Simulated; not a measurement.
# GaSiH2 at 11 levels of theory: results, times and hardware

GaSiH2 has 4 atoms, and is taken here with a charge of +1 and with spin multiplicity 5, which need not be its ground state. A run at the CCSDTQ/cc-pVDZ level (55 basis functions) needed 25 s, on one NVIDIA H100 GPU and 2 threads of an AMD EPYC 7R13 (Zen 3). Every run below took under a minute.

Neighbour distances: Ga–Si 2.40 Å, Ga–H 1.56 Å. Single points, computed with an electronic-structure code. Settings: cc-pVDZ (55 functions); unrestricted.

| Method | Energy (hartree) | Correlation energy (hartree) | Wall time | Hardware | Notes |
| --- | --- | --- | --- | --- | --- |
| PBE | −2214.53960 | – | 2.6 s | 1 thread, AMD EPYC 7R13 (Zen 3) |  |
| r²SCAN | −2214.94160 | – | 8.0 s | 1 thread, AMD EPYC 7R13 (Zen 3) | also forces |
| HF | −2212.83165 | – | 2.0 s | 1 thread, AMD EPYC 7R13 (Zen 3) |  |
| B3LYP | −2215.04472 | – | 2.1 s | 1 thread, AMD EPYC 7R13 (Zen 3) |  |
| BHLYP | −2214.94738 | – | 1.6 s | 1 thread, AMD EPYC 7R13 (Zen 3) |  |
| PBE0 | −2214.60346 | – | 2.4 s | 1 thread, AMD EPYC 7R13 (Zen 3) | also forces |
| B2PLYP | −2214.42806 | – | 2.3 s | 1 thread, AMD EPYC 7R13 (Zen 3) | 19 frozen orbitals |
| RPA@PBE | −2213.04179 | −0.24284 | 4.7 s | 1 thread, AMD EPYC 7R13 (Zen 3) | 19 frozen orbitals |
| CCSD(T) | −2212.96379 | −0.13213 | 6.5 s | 1 thread, AMD EPYC 7R13 (Zen 3) | 19 frozen orbitals; also forces |
| CCSDT(Q) | −2212.96561 | −0.13395 | 14 s | 1 thread, AMD EPYC 7R13 (Zen 3) | 19 frozen orbitals |
| CCSDTQ | −2212.96565 | −0.13400 | 25 s | 1 × NVIDIA H100 + 2 threads, AMD EPYC 7R13 (Zen 3) | 19 frozen orbitals |

No ratio to PBE is drawn for the higher levels, because of different hardware or settings or searches for a lower state. CCSDTQ lies 1.86 millihartree below CCSD(T).

The CCSDTQ run was launched with `dft run in.yaml --threads 2 --pin off --events-out ev --progress --plain --max-ram 16896MiB --backend cuda --devices 0, --max-vram 18GiB`.

Times are wall-clock times, each measured once on a shared host, where other jobs can slow it. Other jobs may have used the GPU too. The times of the program are those of a development build of December 2026. Unless noted, its times include a search for a lower state from other starts. The results hold for the settings shown, and need not be converged.
